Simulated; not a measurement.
# C8H21N3Sn: results and run times by method

C8H21N3Sn has 33 atoms, and is taken here as neutral and with spin multiplicity 3, which need not be its ground state. A run at the PBE0-D4/def2-TZVP level (517 basis functions) needed 8.5 s, on one NVIDIA H100 GPU and 2 threads of an AMD EPYC 7R13 (Zen 3). Every run below took under a minute.

Neighbour distances include: Sn–N 2.06 to 2.08 Å, Sn–C 2.16 Å, C–N 1.46 Å, C–C 1.35 to 1.53 Å. Single points, run with an electronic-structure code. Settings: def2-TZVP (517 functions); unrestricted; no search from other starts; density fitting; core potential. Each run used one NVIDIA H100 GPU and 2 threads of an AMD EPYC 7R13 (Zen 3).

| Method | Energy (hartree) | Wall time | Notes |
| --- | --- | --- | --- |
| PBE-D4 | −695.43773 | 12 s | started from an earlier run |
| r²SCAN-D4 | −695.85514 | 8.0 s | started from an earlier run |
| PBE0-D4 | −695.49796 | 8.5 s |  |

No ratio to PBE-D4 is drawn for r²SCAN-D4 or PBE0-D4, because of different settings or a start from an earlier run.

The PBE0-D4 run was launched with `dft run in.yaml --threads 2 --pin off --events-out ev --progress --plain --max-ram 32768MiB --backend cuda --devices 0, --max-vram 18GiB`.

Each time is the wall time of a single run on a shared host, where other jobs can slow it. Other jobs may have used the GPU too. The program was a development build of December 2026, and later builds may differ in speed. The results hold for the settings shown, and need not be converged.
